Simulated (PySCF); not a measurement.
The cost of calculations on C4H3F3O2P

C4H3F3O2P (SMILES CC#CP(=O)([O-])C(F)(F)F) has 13 atoms, and is taken here with a charge of −1 and with spin multiplicity 1. An NMR calculation at the PBE0/pcSseg-1 level (192 basis functions) needed 30 s in PySCF, on 1 thread of an Intel Xeon at 2.6 GHz. Every run below took under a minute.

Neighbour distances include: P–O 1.48 Å, C–P 1.80 to 1.90 Å, C–F 1.35 Å, C–C 1.20 to 1.45 Å. NMR calculations, computed with PySCF 2.14.0 (with in-house routines). Settings: density fitting. Each run used 1 thread of an Intel Xeon at 2.6 GHz.

Method   Basis                      Mean C shielding (ppm)  Mean H shielding (ppm)  HOMO–LUMO gap (eV)  Wall time  Notes
PBE0     pcSseg-1 (192 functions)   106.6                   29.87                   6.98                30 s       also field gradients
ωB97X-D  6-31++G** (202 functions)  123.6                   30.25                   8.34                49 s       also fields on a grid

No cost ratio is given, since the runs differ in settings.

Times are wall-clock times, each measured once on a host shared with other jobs, which makes it rough. The results hold for the settings shown, and need not be converged.
